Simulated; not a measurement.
BeCdSe2: results and run times by method

The system is a crystal of composition BeCdSe2. A run at the G₀W₀@PBE level (4 atoms, 4×4×4 k mesh) took 11 min, on 2 threads of an Arm Neoverse V1.

Cell: 4 atoms, space group R3m, edges of 7.063 Å, angles of 32.6°, 22.70 Å³ per atom. Single points, run with an electronic-structure code. Settings: no spin polarisation.

Method      Basis        k mesh  Gap (eV)  Pressure (GPa)  Largest force (eV/Å)  Wall time  Hardware                    Notes
PBE         PAW, 420 eV  8×8×8   1.30      1.2             0.118                 10 s       2 threads, Arm Neoverse V1  also forces, stress and bands on a path
r²SCAN      PAW, 500 eV  6×6×6   1.81      0.0             0.001                 11 s       2 threads, Arm Neoverse V1  also forces and stress
HSE06       PAW, 420 eV  4×4×4   2.25      0.0             0.052                 1.8 min    4 threads, Arm Neoverse N1  also forces, stress and bands on a path
G₀W₀@HSE06  PAW, 420 eV  4×4×4   2.71      –               –                     16 min     2 threads, Arm Neoverse V1  341 empty bands; screening to 140 eV; contour deformation
G₀W₀@LDA    PAW, 420 eV  4×4×4   2.10      –               –                     11 min     2 threads, Arm Neoverse V1  341 empty bands; screening to 140 eV; contour deformation
G₀W₀@PBE    PAW, 420 eV  4×4×4   2.23      –               –                     11 min     2 threads, Arm Neoverse V1  341 empty bands; screening to 140 eV; contour deformation

No ratio to PBE is drawn for the higher levels, since the runs differ in hardware or settings. The 2.71 eV of G₀W₀@HSE06 is a quasiparticle gap; its starting point has 2.25 eV.

The G₀W₀@PBE run was launched with:
    dft run input.yaml --threads 2 --pin off --max-ram 3686MiB --backend cpu --events-out ev --progress --plain --runs-dir out

Each time is the wall time of a single run on a shared host, where other jobs can slow it. The times of the program are those of a development build of December 2026. Gaps are read on the k mesh, which can miss the band edges. The results hold for the settings shown, and need not be converged.
